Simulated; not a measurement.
# The cost of calculations on CaSn31O63

The system is a supercell of composition CaSn31O63 with a charge of −1 per cell. A run at the HSE06 level (95 atoms, 1×1×1 k mesh) needed 69 s, on one NVIDIA H100 GPU and 4 threads of an AMD EPYC 7R13 (Zen 3), building on an earlier run. Every run below took under five minutes.

Cell: 95 atoms, edges of 11.626, 11.626 and 13.654 Å, angles of 54°, 54° and 71.9°, 12.71 Å³ per atom. Single points with forces, run with an electronic-structure code. Settings: a 1×1×1 k mesh; spin-polarised; total moment held. Hardware for each run: one NVIDIA H100 GPU and 4 threads of an AMD EPYC 7R13 (Zen 3).

| Method | Basis | Gap (eV) | Largest force (eV/Å) | Net moment (μB) | Wall time | Notes |
| --- | --- | --- | --- | --- | --- | --- |
| PBE | PAW (an earlier set), 420 eV | 0.05 | 0.013 | 1.00 | 4.3 s | started from an earlier run |
| r²SCAN | PAW (an earlier set), 500 eV | 0.10 | 0.416 | 1.00 | 12 s |  |
| HSE06 | PAW (an earlier set), 420 eV | 0.30 | 0.606 | 1.00 | 69 s | started from an earlier run; also populations, field gradients and analysis of states |

No ratio to PBE is drawn for r²SCAN or HSE06, since the runs differ in settings. From PBE to HSE06 the gap goes from 0.05 to 0.30 eV. At one k point in this cell, the results of HSE06 may be off.

Each time is the wall time of a single run on a shared host, where other jobs can slow it. Other jobs may have used the GPU too. The program was a development build of December 2026, and later builds may differ in speed. With spin, its times can include a search for a lower state. Gaps lie between the cell's highest filled and lowest empty level on the k mesh. Results belong to these settings; their convergence is not shown here.
